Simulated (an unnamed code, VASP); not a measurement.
The cost of calculations on RhCdCl5

The system is a crystal of composition RhCdCl5. A relaxation of cell and atoms at the r²SCAN+rVV10 level (7 atoms, 6×6×4 k mesh) needed 62 min in VASP, with 1 MPI rank on an AMD EPYC (Zen 5).

Starting cell: 7 atoms, space group P4/mmm, edges of 4.184, 4.184 and 7.682 Å, angles of 90°, 19.22 Å³ per atom. Relaxation of cell and atoms, run with VASP 6.6.1. Settings: plane waves to 600 eV with PAW (Cd, Cl, Rh_pv); a 6×6×4 k mesh; no spin polarisation. r²SCAN+rVV10 took 62 min with 1 MPI rank on an AMD EPYC (Zen 5). Result: relaxed volume 19.65 Å³/atom, no gap.

The time of r²SCAN+rVV10 includes a first step with PBE, which took 92 s.

Starting cell: 7 atoms, space group P4/mmm, edges of 4.644, 4.644 and 8.092 Å, angles of 90°, 24.93 Å³ per atom. Relaxation of cell and atoms, computed with the unnamed code. Further output: fields on a grid. Settings: plane waves to 420 eV with PAW; a 4×4×4 k mesh; no spin polarisation; PBEsol. Result: relaxed volume 19.33 Å³/atom, no gap.

Each step of the r²SCAN+rVV10 run was launched with:
    mpirun -np 1 vasp_std > vasp.out

Times are wall-clock times, each measured once on a host shared with other jobs, which makes it rough. The unnamed code was a development build of December 2026. The results hold for the settings shown, and need not be converged.
